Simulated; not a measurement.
# TiO at 2 levels of theory: results, times and hardware

TiO has 2 atoms, and is taken here with a charge of −1 and with spin multiplicity 2. A run at the PBE-QIDH/cc-pVTZ-DK level (98 basis functions) took 82 s, on 2 threads of an AMD EPYC 7R13 (Zen 3). Every run below took under five minutes.

Neighbour distances: Ti–O 1.58 Å. Single points, computed with an electronic-structure code. Hardware for each run: 2 threads of an AMD EPYC 7R13 (Zen 3).

| Method | Basis | Energy (hartree) | Wall time | Notes |
| --- | --- | --- | --- | --- |
| BHLYP | def2-SVPD (57 functions) | −924.46307 | 4.2 s | restricted open-shell; also forces |
| PBE-QIDH | cc-pVTZ-DK (98 functions) | −928.73919 | 82 s | 6 frozen orbitals; unrestricted |

No cost ratio is given, since the runs differ in settings.

The PBE-QIDH/cc-pVTZ-DK run was launched with `dft run in.yaml --threads 2 --pin off --events-out ev --progress --plain --max-ram 32768MiB --backend cpu`.

Each time is the wall time of a single run on a shared host, where other jobs can slow it. The program was a development build of December 2026, and later builds may differ in speed. Unless noted, its times include a search for a lower state from other starts. The results hold for the settings shown, and need not be converged.
